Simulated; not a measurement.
Timings for C5H10ClF: r²SCAN and PBE0

C5H10ClF (SMILES CCCC(C)(F)Cl) has 17 atoms, and is taken here as neutral and with spin multiplicity 3, which need not be its ground state. A run at the PBE0/def2-SVPD level (230 basis functions) took 24 s, on 4 threads of an Arm Neoverse V2.

Neighbour distances: C–Cl 1.83 Å, C–F 1.37 Å, C–C 1.51 to 1.53 Å, C–H 1.10 Å. Single point, computed with an electronic-structure code. Settings: def2-SVPD (230 functions); unrestricted. PBE0 took 24 s on 4 threads of an Arm Neoverse V2. Result: energy −755.54748 hartree.

Another geometry was used too. Neighbour distances: C–Cl 1.80 Å, C–F 1.37 Å, C–C 1.52 to 1.53 Å, C–H 1.09 Å. Single point, run with an electronic-structure code. Settings: def2-SVP (152 functions); unrestricted; no search from other starts. r²SCAN-D4 took 4.5 s on 4 threads of an Arm Neoverse V2. Result: energy −755.79230 hartree.

The PBE0/def2-SVPD run was launched with:
    dft run input.yaml --threads 4 --pin off --max-ram 7830MiB --events-out events.jsonl --progress --plain --runs-dir runs

Times are wall-clock times, each measured once on a shared host, where other jobs can slow it. The times of the program are those of a development build of December 2026. Unless noted, its times include a search for a lower state from other starts. Results belong to these settings; their convergence is not shown here.
